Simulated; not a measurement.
# What PBE and CCSD(T) cost for ZrH3SO2Cl

ZrH3SO2Cl (SMILES [OH][Zr]([OH])([SH])[Cl]) has 8 atoms, and is taken here as neutral and with spin multiplicity 1. A run at the CCSD(T)/def2-TZVPP level (244 basis functions) finished in 3.6 s, on one NVIDIA H100 GPU and 2 threads of an AMD EPYC 7R13 (Zen 3). Every run below took under a minute.

Neighbour distances include: Zr–Cl 2.36 Å, Zr–S 2.45 Å, Zr–O 1.90 Å, S–H 1.35 Å. Single points, run with an electronic-structure code. Settings: core potential.

| Method | Basis | Energy (hartree) | Correlation energy (hartree) | HOMO–LUMO gap (eV) | Dipole (D) | Wall time | Hardware | Notes |
| --- | --- | --- | --- | --- | --- | --- | --- | --- |
| PBE-D4 | def2-TZVPP (244 functions) | −1057.57902 | – | 4.33 | 3.72 | 3.9 s | 2 threads, AMD EPYC 7R13 (Zen 3) | also forces |
| r²SCAN-D4 | def2-TZVPP (244 functions) | −1057.97499 | – | 4.79 | 3.80 | 8.0 s | 2 threads, AMD EPYC 7R13 (Zen 3) | also forces |
| B3LYP-D4 | def2-TZVPP (244 functions) | −1058.13862 | – | 5.90 | 3.74 | 8.0 s | 2 threads, AMD EPYC 7R13 (Zen 3) | also forces |
| PBE0-D4 | def2-TZVPP (244 functions) | −1057.61602 | – | 6.37 | – | 5.5 s | 2 threads, AMD EPYC 7R13 (Zen 3) |  |
| ωB97M-V | def2-TZVPP (244 functions) | −1057.90089 | – | 10.08 | 3.84 | 19 s | 2 threads, AMD EPYC 7R13 (Zen 3) | also forces |
| B2PLYP | def2-TZVPP (244 functions) | −1057.64118 | – | – | – | 9.5 s | 2 threads, AMD EPYC 7R13 (Zen 3) | 12 frozen orbitals |
| MP2 | def2-QZVPP (425 functions) | −1056.77654 | −1.32682 | – | – | 3.3 s | 1 × NVIDIA H100 + 2 threads, AMD EPYC 7R13 (Zen 3) | 12 frozen orbitals |
| CCSD(T) | def2-TZVPP (244 functions) | −1056.69532 | −1.28105 | – | – | 3.6 s | 1 × NVIDIA H100 + 2 threads, AMD EPYC 7R13 (Zen 3) | 12 frozen orbitals |

On like hardware and at like settings, r²SCAN-D4/def2-TZVPP took about 2.0 times as long as PBE-D4/def2-TZVPP, and ωB97M-V/def2-TZVPP about 4.7 times. No ratio to PBE-D4/def2-TZVPP is drawn for some of the others, since the runs differ in hardware or settings.

Neighbour distances at the start include: Zr–Cl 2.29 Å, Zr–S 2.46 Å, Zr–O 1.85 Å, S–H 1.34 Å. Geometry optimisation, run with an electronic-structure code. Settings: def2-TZVP (194 functions); core potential. PBE0-D4 took 40 s on one NVIDIA H100 GPU and 2 threads of an AMD EPYC 7R13 (Zen 3). Result: energy −1057.60847 hartree, dipole 3.84 D.

The CCSD(T)/def2-TZVPP run was launched with `dft run in.yaml --threads 2 --pin off --events-out ev --progress --plain --max-ram 22528MiB --backend cuda --devices 0, --max-vram 18GiB`.

Times are wall-clock times, each measured once on a host shared with other jobs, which makes it rough. Other jobs may have used the GPU too. The program was a development build of December 2026, and later builds may differ in speed. Unless noted, its times include a search for a lower state from other starts. The results hold for the settings shown, and need not be converged.
